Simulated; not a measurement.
The cost of calculations on Mg3Eu

The system is a crystal of composition Mg3Eu. A run at the r²SCAN level (4 atoms, 8×8×8 k mesh) took 32 s, on 2 threads of an Arm Neoverse V2. Every run below took under a minute.

Cell: 4 atoms, space group Pm-3m, edges of 4.824 Å, angles of 90°, 28.07 Å³ per atom. Single points with forces, stress and populations, run with an electronic-structure code. Settings: an 8×8×8 k mesh; spin-polarised. Hardware for each run: 2 threads of an Arm Neoverse V2.

Method  Basis        Gap (eV)  Pressure (GPa)  Net moment (μB)  Wall time  Notes
PBE     PAW, 420 eV  none      0.0             7.64             12 s
r²SCAN  PAW, 500 eV  none      0.0             7.89             32 s       also fields on a grid

No cost ratio is given, since the runs differ in settings.

The r²SCAN run was launched with:
    dft run input.yaml --threads 2 --pin off --max-ram 2662MiB --backend cpu --events-out ev --progress --plain --runs-dir out

Times are wall-clock times, each measured once on a host shared with other jobs, which makes it rough. The times of the program are those of a development build of December 2026. With spin, its times can include a search for a lower state. The results hold for the settings shown, and need not be converged.
